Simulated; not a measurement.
# How long does MP2 take for Ge20H30?

Ge20H30 has 50 atoms, and is taken here as neutral and with spin multiplicity 1. A run at the MP2/def2-SVP level (790 basis functions) finished in 14 s, on one NVIDIA H100 GPU and 11 threads of an AMD EPYC 7R13 (Zen 3), building on an earlier run.

Neighbour distances: Ge–Ge 2.45 to 2.46 Å, Ge–H 1.55 to 1.56 Å. Single points, run with an electronic-structure code. Settings: no search from other starts. Each run used one NVIDIA H100 GPU and 11 threads of an AMD EPYC 7R13 (Zen 3).

| Method | Basis | Energy (hartree) | Correlation energy (hartree) | HOMO–LUMO gap (eV) | Wall time | Notes |
| --- | --- | --- | --- | --- | --- | --- |
| PBE-D4 | def2-TZVP (1140 functions) | −41552.30314 | – | 3.84 | 7.0 s | density fitting; started from an earlier run; also forces |
| r²SCAN-D4 | def2-TZVP (1140 functions) | −41558.41425 | – | 4.24 | 6.5 s | density fitting; started from an earlier run |
| HF | 6-31G (600 functions) | −41518.19144 | – | 10.40 | 4.2 s | density fitting |
| B3LYP-D4 | 6-31G (600 functions) | −41552.51255 | – | 5.17 | 4.6 s | density fitting |
| PBE0-D4 | def2-TZVP (1140 functions) | −41553.41600 | – | 5.45 | 16 s | density fitting; started from an earlier run; also forces |
| MP2 | def2-SVP (790 functions) | −41524.51899 | −4.66295 | – | 14 s | 180 frozen orbitals; started from an earlier run |

No ratio to PBE-D4/def2-TZVP is drawn for the higher levels, because of different settings or a start from an earlier run.

The MP2/def2-SVP run was launched with `dft run in.yaml --threads 11 --pin off --events-out ev --progress --plain --max-ram 166912MiB --backend cuda --devices 0, --max-vram 75GiB`.

Each time is the wall time of a single run on a host shared with other jobs, which makes it rough. The times of the program are those of a development build of December 2026. The results hold for the settings shown, and need not be converged.
